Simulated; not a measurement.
# Hf2TaN4: results and run times by method

The system is a crystal of composition Hf2TaN4. A run at the r²SCAN level (7 atoms, 12×12×4 k mesh) finished in 78 s, on 1 thread of an Intel Xeon at 2.7 GHz. Every run below took under five minutes.

Cell: 7 atoms, space group P3m1, edges of 3.460, 3.460 and 8.955 Å, angles of 90°, 90° and 120°, 13.26 Å³ per atom. Single points with forces and stress, computed with an electronic-structure code. Settings: no spin polarisation. Each run used 1 thread of an Intel Xeon at 2.7 GHz.
- PBE (plane waves to 420 eV with PAW; 6×6×4 mesh): 14 s; no gap, pressure 0.2 GPa, largest force 0.267 eV/Å
- r²SCAN (plane waves to 500 eV with PAW; 12×12×4 mesh): 78 s; no gap, pressure −3.7 GPa, largest force 0.101 eV/Å

No cost ratio is given, since the runs differ in settings.

The r²SCAN run was launched with `dft run input.yaml --threads 1 --pin off --max-ram 2560MiB --backend cpu --events-out ev --progress --plain --runs-dir out`.

Each time is the wall time of a single run on a shared host, where other jobs can slow it. The program was a development build of December 2026, and later builds may differ in speed. The results hold for the settings shown, and need not be converged.
